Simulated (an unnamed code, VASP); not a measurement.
# NaTaI6 at 2 levels of theory: results, times and hardware

The system is a crystal of composition NaTaI6. A relaxation of cell and atoms at the r²SCAN+rVV10 level (8 atoms, 4×4×4 k mesh) finished in 3.4 h in VASP, with 1 MPI rank on an Intel Xeon.

Starting cell: 8 atoms, space group R-3, edges of 7.457 Å, angles of 109.1°, 40.43 Å³ per atom. Relaxation of cell and atoms, computed with VASP 6.6.1. Settings: plane waves to 550 eV with PAW (I, Na_pv, Ta_pv); a 4×4×4 k mesh; no spin polarisation. r²SCAN+rVV10 took 3.4 h with 1 MPI rank on an Intel Xeon. Result: relaxed volume 40.72 Å³/atom, gap 1.21 eV.

The time of r²SCAN+rVV10 includes a first relaxation with PBE, which took 49 min.

Starting cell: 8 atoms, space group P1, edges of 7.764, 7.797 and 7.713 Å, angles of 55.3°, 54.7° and 55.3°, 36.55 Å³ per atom. Relaxation of cell and atoms, run with the unnamed code. Settings: plane waves to 420 eV with PAW; a 4×4×4 k mesh; no spin polarisation; PBEsol. Result: relaxed volume 37.08 Å³/atom, gap 0.85 eV.

Each step of the r²SCAN+rVV10 run was launched with `mpirun -np 1 vasp_std > vasp.out`.

Times are wall-clock times, each measured once on a shared host, where other jobs can slow it. The unnamed code was a development build of December 2026. Gaps are read on the k mesh, which can miss the band edges. Results belong to these settings; their convergence is not shown here.
